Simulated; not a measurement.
# CH8GaNSi: results and run times by method

CH8GaNSi (SMILES C[SiH](N)[GaH2]) has 12 atoms, and is taken here as neutral and with spin multiplicity 1. A run at the CCSD(T)/def2-TZVPP level (264 basis functions) finished in 3.9 min, on 4 threads of an Arm Neoverse V1. Every run below took under five minutes.

Neighbour distances include: Ga–Si 2.41 Å, Si–N 1.73 Å, Si–C 1.87 Å, Ga–H 1.58 Å. Single points, run with an electronic-structure code. Hardware for each run: 4 threads of an Arm Neoverse V1.

| Method | Basis | Energy (hartree) | Correlation energy (hartree) | HOMO–LUMO gap (eV) | Dipole (D) | Wall time | Notes |
| --- | --- | --- | --- | --- | --- | --- | --- |
| LDA | def2-TZVPP (264 functions) | −2307.02362 | – | 2.89 | – | 1.6 s |  |
| revPBE-D4 | def2-TZVPP (264 functions) | −2311.87981 | – | 3.12 | – | 2.6 s |  |
| B97M-V | def2-TZVPP (264 functions) | −2311.64086 | – | 3.45 | – | 11 s |  |
| r²SCAN-D4 | def2-TZVPP (264 functions) | −2311.99376 | – | 3.55 | 1.46 | 6.5 s | also forces |
| HSE06-D4 | def2-TZVPP (264 functions) | −2311.58839 | – | 4.28 | – | 4.5 s |  |
| PBE0-D4 | def2-TZVPP (264 functions) | −2311.60217 | – | 5.05 | – | 4.2 s |  |
| r²SCANh-D4 | def2-TZVPP (264 functions) | −2311.97772 | – | 4.28 | – | 6.5 s |  |
| B2PLYP | def2-TZVPP (264 functions) | −2311.51248 | – | – | – | 6.5 s | 16 frozen orbitals |
| MP2 | def2-QZVPP (513 functions) | −2310.31885 | −1.03613 | – | – | 30 s | 16 frozen orbitals |
| RPA@PBE | def2-TZVPP (264 functions) | −2310.43319 | −1.26978 | – | – | 6.5 s | 16 frozen orbitals |
| CCSD(T) | def2-TZVPP (264 functions) | −2310.05340 | −0.82517 | – | – | 3.9 min | 16 frozen orbitals |

At the same numerical settings on the same kind of machine, B2PLYP/def2-TZVPP took about 4.1 times as long as LDA/def2-TZVPP, RPA@PBE/def2-TZVPP about 4.1 times and CCSD(T)/def2-TZVPP about 150 times. No ratio to LDA/def2-TZVPP is drawn for r²SCAN-D4/def2-TZVPP or MP2/def2-QZVPP, since the runs differ in settings.

The CCSD(T)/def2-TZVPP run was launched with `dft run in.yaml --threads 4 --pin off --events-out ev --progress --plain --max-ram 10444MiB`.

Times are wall-clock times, each measured once on a shared host, where other jobs can slow it. The times of the program are those of a development build of December 2026. Unless noted, its times include a search for a lower state from other starts. The results hold for the settings shown, and need not be converged.
